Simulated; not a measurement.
# C2H3BrCuF: results and run times by method

C2H3BrCuF has 8 atoms, and is taken here as neutral and with spin multiplicity 1. A run at the r²SCAN-D4/def2-SVP level (120 basis functions) finished in 3.6 s, on 2 threads of an Arm Neoverse V1. Every run below took under ten seconds.

Neighbour distances include: C–Br 1.93 Å, Cu–C 1.97 to 2.09 Å, C–F 1.34 Å, C–C 1.38 Å. Single points, run with an electronic-structure code. Hardware for each run: 2 threads of an Arm Neoverse V1.

| Method | Basis | Energy (hartree) | Wall time | Notes |
| --- | --- | --- | --- | --- |
| r²SCAN-D4 | def2-SVP (120 functions) | −4391.69250 | 3.6 s | no search from other starts |
| HF | STO-3G (54 functions) | −4339.48649 | 2.5 s |  |

No cost ratio is given, since the runs differ in settings.

The r²SCAN-D4/def2-SVP run was launched with `dft run input.yaml --threads 2 --pin off --max-ram 4350MiB --events-out events.jsonl --progress --plain --runs-dir runs`.

Times are wall-clock times, each measured once on a host shared with other jobs, which makes it rough. The program was a development build of December 2026, and later builds may differ in speed. Unless noted, its times include a search for a lower state from other starts. The results hold for the settings shown, and need not be converged.
